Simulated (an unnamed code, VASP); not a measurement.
# The cost of calculations on Ca11NbO12

The system is a supercell of composition Ca11NbO12 with a charge of +3 per cell. A run at the HSE06 level (24 atoms, 1×1×1 shifted k mesh) finished in 24 min in VASP, with 1 MPI rank on an Intel Xeon Platinum 8375C (Ice Lake).

Cell: 24 atoms, edges of 6.742, 6.742 and 10.114 Å, angles of 60°, 13.55 Å³ per atom. Single points with forces and stress, computed with VASP 6.6.1. Settings: plane waves to 520 eV with PAW (Ca_sv, Nb_sv, O); a 1×1×1 shifted k mesh; no spin polarisation; symmetry off.

| Method | Largest force (eV/Å) | Wall time | Hardware | Notes |
| --- | --- | --- | --- | --- |
| PBEsol | 0.067 | 2.9 min | 1 MPI rank, Intel Xeon Platinum 8375C (Ice Lake) |  |
| HSE06 | 0.281 | 24 min | 1 MPI rank, Intel Xeon Platinum 8375C (Ice Lake) | PRECFOCK = Fast; also fields on a grid |
| HSE06 | 0.279 | 1.9 min | 1 × NVIDIA H100 + 1 MPI rank, AMD EPYC 7R13 (Zen 3) | PRECFOCK = Fast; also fields on a grid |

No ratio to PBEsol is drawn for HSE06 (CPU) or HSE06 (GPU), since the runs differ in hardware or settings. The times of HSE06 (CPU) and HSE06 (GPU) include a first step with PBE, which took 3.3 min and 32 s. A busy host probably lengthened the run of HSE06 (GPU).

The cell is the same as above. Single points with forces, populations and analysis of states, computed with the unnamed code. Settings: a 1×1×1 shifted k mesh; no spin polarisation; symmetry off.

| Method | Basis | Gap (eV) | Largest force (eV/Å) |
| --- | --- | --- | --- |
| r²SCAN | PAW, 500 eV | 3.62 | 0.144 |
| HSE06 | PAW, 420 eV | 4.75 | 0.266 |

Each step of the HSE06 (VASP, CPU) run was launched with `mpirun -np 1 vasp_std > vasp.out`.

Times are wall-clock times, each measured once on a host shared with other jobs, which makes it rough. Other jobs may have used the GPU too. The unnamed code was a development build of December 2026. Gaps lie between the cell's highest filled and lowest empty level on the k mesh. The 1×1×1 mesh is coarse, and a denser one would cost more. The results hold for the settings shown, and need not be converged.
